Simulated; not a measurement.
Timings for Si2NH6Cl: CAM-B3LYP and MP2

Si2NH6Cl has 10 atoms, and is taken here with a charge of +1 and with spin multiplicity 2. A run at the MP2/6-31++G** level (120 basis functions) took 8.0 s, on 2 threads of an Arm Neoverse V1. Every run below took under ten seconds.

Neighbour distances include: Si–Cl 2.08 Å, Si–Si 2.34 Å, Si–N 1.72 Å, Si–H 1.48 to 1.50 Å. Single points, run with an electronic-structure code. Settings: unrestricted. Hardware for each run: 2 threads of an Arm Neoverse V1.

Method     Basis                      Energy (hartree)  Correlation energy (hartree)  Wall time  Notes
CAM-B3LYP  6-31G* (80 functions)      −1099.55315       –                             4.8 s      density fitting; scalar-relativistic
MP2        6-31++G** (120 functions)  −1095.46795       −0.45045                      8.0 s      16 frozen orbitals

No cost ratio is given, since the runs differ in settings.

The MP2/6-31++G** run was launched with:
    dft run in.yaml --threads 2 --pin off --events-out ev --progress --plain --max-ram 4352MiB

Each time is the wall time of a single run on a host shared with other jobs, which makes it rough. The program was a development build of December 2026, and later builds may differ in speed. Unless noted, its times include a search for a lower state from other starts. Results belong to these settings; their convergence is not shown here.
